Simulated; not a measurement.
# C2H3FGeLi2 at 2 levels of theory: results, times and hardware

C2H3FGeLi2 has 9 atoms, and is taken here as neutral and with spin multiplicity 1. A run at the r²SCAN-D4/def2-SVP level (107 basis functions) finished in 2.8 s, on 2 threads of an Intel Xeon at 2.7 GHz. Every run below took under ten seconds.

Neighbour distances include: Ge–C 1.83 Å, Li–Ge 2.91 Å, C–C 1.32 Å, Li–F 1.68 Å. Single points, computed with an electronic-structure code. Each one ran with 2 threads of an Intel Xeon at 2.7 GHz.

| Method | Basis | Energy (hartree) | Wall time | Notes |
| --- | --- | --- | --- | --- |
| r²SCAN-D4 | def2-SVP (107 functions) | −2269.40870 | 2.8 s | no search from other starts |
| HF | STO-3G (46 functions) | −2240.97261 | 0.67 s |  |

No ratio is drawn from the two times, since the runs differ in settings.

The r²SCAN-D4/def2-SVP run was launched with `dft run input.yaml --threads 2 --pin off --max-ram 4350MiB --events-out events.jsonl --progress --plain --runs-dir runs`.

Times are wall-clock times, each measured once on a shared host, where other jobs can slow it. The program was a development build of December 2026, and later builds may differ in speed. Unless noted, its times include a search for a lower state from other starts. Results belong to these settings; their convergence is not shown here.
